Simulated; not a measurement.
# RbLa3Ge3: results and run times by method

The system is a crystal of composition RbLa3Ge3. A run at the r²SCAN level (7 atoms, 6×6×6 k mesh) needed 4.3 min, on 1 thread of an Intel Xeon Platinum 8259CL (Cascade Lake). Every run below took under five minutes.

Cell: 7 atoms, space group Amm2, edges of 5.701, 7.671 and 7.671 Å, angles of 43.8°, 90° and 90°, 33.15 Å³ per atom. Single points with forces and stress, computed with an electronic-structure code. Settings: no spin polarisation.

| Method | Basis | k mesh | Gap (eV) | Pressure (GPa) | Largest force (eV/Å) | Wall time | Hardware |
| --- | --- | --- | --- | --- | --- | --- | --- |
| PBE | PAW, 420 eV | 4×4×4 | none | 0.0 | 0.062 | 12 s | 4 threads, Intel Xeon Platinum 8259CL (Cascade Lake) |
| r²SCAN | PAW, 500 eV | 6×6×6 | none | −0.4 | 0.141 | 4.3 min | 1 thread, Intel Xeon Platinum 8259CL (Cascade Lake) |

No ratio is drawn from the two times, since the runs differ in hardware and settings.

The r²SCAN run was launched with `dft run input.yaml --threads 1 --pin off --max-ram 2560MiB --backend cpu --events-out ev --progress --plain --runs-dir out`.

Times are wall-clock times, each measured once on a shared host, where other jobs can slow it. The times of the program are those of a development build of December 2026. Results belong to these settings; their convergence is not shown here.
